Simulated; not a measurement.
# What PBE and PBE0 cost for Ga3HO5

Ga3HO5 has 9 atoms, and is taken here with a charge of +1 and with spin multiplicity 2. A run at the PBE0-D4/def2-TZVP level (305 basis functions) took 48 s, on 4 threads of an Arm Neoverse V1. Every run below took under a minute.

Neighbour distances: Ga–Ga 2.54 to 2.94 Å, Ga–O 1.79 to 1.99 Å, O–O 1.39 Å, O–H 0.98 Å. Single points, computed with an electronic-structure code. Settings: def2-TZVP (305 functions); unrestricted; no search from other starts. Each run used 4 threads of an Arm Neoverse V1.

| Method | Energy (hartree) | Wall time | Notes |
| --- | --- | --- | --- |
| PBE-D4 | −6149.96826 | 14 s | started from an earlier run |
| PBE0-D4 | −6150.02650 | 48 s |  |

No cost ratio is given, since the runs differ in settings.

The PBE0-D4 run was launched with `dft run in.yaml --threads 4 --pin off --events-out ev --progress --plain --max-ram 4787MiB`.

Each time is the wall time of a single run on a shared host, where other jobs can slow it. The program was a development build of December 2026, and later builds may differ in speed. The results hold for the settings shown, and need not be converged.
